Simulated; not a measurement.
# How long does r²SCAN take for BaCo2N2?

The system is a crystal of composition BaCo2N2. A relaxation of cell and atoms at the r²SCAN level (10 atoms, 10×10×10 k mesh) needed 16 min, on 1 thread of an Arm Neoverse V1.

Starting cell: 10 atoms, space group I4/mcm, edges of 6.229 Å, angles of 122°, 122° and 86.5°, 16.54 Å³ per atom. Relaxations of cell and atoms, run with an electronic-structure code. Settings: a 10×10×10 k mesh; no spin polarisation. Each run used 1 thread of an Arm Neoverse V1.

| Method | Basis | Relaxed volume (Å³/atom) | Gap (eV) | Wall time |
| --- | --- | --- | --- | --- |
| PBE | PAW, 420 eV | 16.76 | none | 6.5 min |
| r²SCAN | PAW, 500 eV | 16.37 | none | 16 min |

No cost ratio is given, since the runs differ in settings.

The r²SCAN run was launched with `dft run input.yaml --threads 1 --pin off --max-ram 2560MiB --backend cpu --events-out ev --progress --plain --runs-dir out`.

Times are wall-clock times, each measured once on a shared host, where other jobs can slow it. The times of the program are those of a development build of December 2026. Results belong to these settings; their convergence is not shown here.
